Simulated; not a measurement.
# C2H2BF5O at 2 levels of theory: results, times and hardware

C2H2BF5O (SMILES FB(F)OCC(F)(F)F) has 11 atoms, and is taken here as neutral and with spin multiplicity 3, which need not be its ground state. A run at the PBE-QIDH/aug-cc-pVDZ level (225 basis functions) finished in 85 s, on 4 threads of an Arm Neoverse V1. Every run below took under five minutes.

Neighbour distances include: C–F 1.33 to 1.34 Å, B–F 1.31 to 1.32 Å, C–O 1.40 Å, B–O 1.35 Å. Single points, computed with an electronic-structure code. Each one ran with 4 threads of an Arm Neoverse V1.
- ωB97M-V (STO-3G, 47 functions; restricted open-shell): 9.0 s; energy −667.02299 hartree
- PBE-QIDH (aug-cc-pVDZ, 225 functions; 9 frozen orbitals; unrestricted; also forces): 85 s; energy −675.76165 hartree

No cost ratio is given, since the runs differ in settings.

The PBE-QIDH/aug-cc-pVDZ run was launched with `dft run in.yaml --threads 4 --pin off --events-out ev --progress --plain --max-ram 11315MiB`.

Times are wall-clock times, each measured once on a shared host, where other jobs can slow it. The times of the program are those of a development build of December 2026. Unless noted, its times include a search for a lower state from other starts. Results belong to these settings; their convergence is not shown here.
